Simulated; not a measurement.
# SbH4Br at 10 levels of theory: results, times and hardware

SbH4Br (SMILES Br.[SbH3]) has 6 atoms, and is taken here as neutral and with spin multiplicity 1. A run at the CCSD(T)/def2-TZVPPD level (181 basis functions) finished in 63 s, on 4 threads of an Arm Neoverse V1. Every run below took under five minutes.

Neighbour distances: Sb–H 1.71 Å, Br–H 1.42 Å. No bond of normal length joins HBr and SbH3, which come within 3.24 Å. Single points, computed with an electronic-structure code. Settings: core potential. Hardware for each run: 4 threads of an Arm Neoverse V1.

| Method | Basis | Energy (hartree) | Correlation energy (hartree) | HOMO–LUMO gap (eV) | Wall time | Notes |
| --- | --- | --- | --- | --- | --- | --- |
| BLYP-D4 | def2-TZVPPD (181 functions) | −2816.76308 | – | – | 1.7 s |  |
| PBE-D4 | def2-TZVPPD (181 functions) | −2816.38984 | – | – | 1.4 s |  |
| B97M-V | def2-TZVPPD (181 functions) | −2816.32920 | – | – | 6.5 s |  |
| r²SCAN-D4 | def2-TZVPPD (181 functions) | −2816.86428 | – | – | 3.0 s |  |
| B3LYP-D4 | def2-TZVPPD (181 functions) | −2816.91441 | – | – | 2.2 s |  |
| HSE06-D4 | def2-TZVPPD (181 functions) | −2816.49564 | – | – | 2.4 s |  |
| PBE0-D4 | def2-TZVPPD (181 functions) | −2816.49398 | – | 6.85 | 2.2 s |  |
| B2PLYP | def2-TZVPPD (181 functions) | −2816.19037 | – | – | 4.1 s | 13 frozen orbitals |
| MP2 | def2-QZVPPD (318 functions) | −2815.25168 | −1.21861 | – | 8.5 s | 13 frozen orbitals |
| CCSD(T) | def2-TZVPPD (181 functions) | −2814.68416 | −0.70219 | – | 63 s | 13 frozen orbitals |

At the same numerical settings on the same kind of machine, PBE0-D4/def2-TZVPPD took about 1.6 times as long as PBE-D4/def2-TZVPPD, B2PLYP/def2-TZVPPD about 3.0 times and CCSD(T)/def2-TZVPPD about 46 times. No ratio to PBE-D4/def2-TZVPPD is drawn for HSE06-D4/def2-TZVPPD or MP2/def2-QZVPPD, because of different settings or possibly different loads on the hosts.

The CCSD(T)/def2-TZVPPD run was launched with `dft run in.yaml --threads 4 --pin off --events-out ev --progress --plain --max-ram 9574MiB`.

Times are wall-clock times, each measured once on a shared host, where other jobs can slow it. The program was a development build of December 2026, and later builds may differ in speed. Unless noted, its times include a search for a lower state from other starts. Results belong to these settings; their convergence is not shown here.
